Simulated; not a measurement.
How long does CCSD(T) take for C2H7N3Si?

C2H7N3Si (SMILES C[SiH](N)NC#N) has 13 atoms, and is taken here as neutral and with spin multiplicity 1. A run at the CCSD(T)/def2-TZVPP level (295 basis functions) took 8.0 min, on 4 threads of an Intel Xeon Platinum 8488C (Sapphire Rapids). Every run below took under ten minutes.

Neighbour distances include: Si–N 1.70 to 1.76 Å, Si–C 1.85 Å, C–N 1.16 to 1.33 Å, Si–H 1.49 Å. Single points, computed with an electronic-structure code. Each run used 4 threads of an Intel Xeon Platinum 8488C (Sapphire Rapids).

Method     Basis                       Energy (hartree)  Correlation energy (hartree)  HOMO–LUMO gap (eV)  Dipole (D)  Wall time  Notes
PBE-D4     def2-TZVPP (295 functions)  −533.89790        –                             5.78                5.54        3.2 s      also forces
r²SCAN-D4  def2-TZVPP (295 functions)  −534.17959        –                             6.68                5.65        4.8 s      also forces
B3LYP-D4   def2-TZVPP (295 functions)  −534.38552        –                             7.36                5.58        6.0 s      also forces
PBE0-D4    def2-TZVPP (295 functions)  −533.93957        –                             7.93                –           3.6 s
ωB97X-V    def2-TZVPP (295 functions)  −534.22023        –                             12.15               –           8.0 s
B2PLYP     def2-TZVPP (295 functions)  −534.02812        –                             –                   –           7.5 s      10 frozen orbitals
MP2        def2-QZVPP (565 functions)  −533.41962        −1.12694                      –                   –           33 s       10 frozen orbitals
CCSD(T)    def2-TZVPP (295 functions)  −533.40885        −1.13649                      –                   –           8.0 min    10 frozen orbitals

At the same numerical settings on the same kind of machine, r²SCAN-D4/def2-TZVPP took about 1.5 times as long as PBE-D4/def2-TZVPP, and B3LYP-D4/def2-TZVPP about 1.9 times. No ratio to PBE-D4/def2-TZVPP is drawn for the other higher levels, since the runs differ in settings.

The CCSD(T)/def2-TZVPP run was launched with:
    dft run in.yaml --threads 4 --pin off --events-out ev --progress --plain --max-ram 10444MiB

Each time is the wall time of a single run on a shared host, where other jobs can slow it. The times of the program are those of a development build of December 2026. Unless noted, its times include a search for a lower state from other starts. Results belong to these settings; their convergence is not shown here.
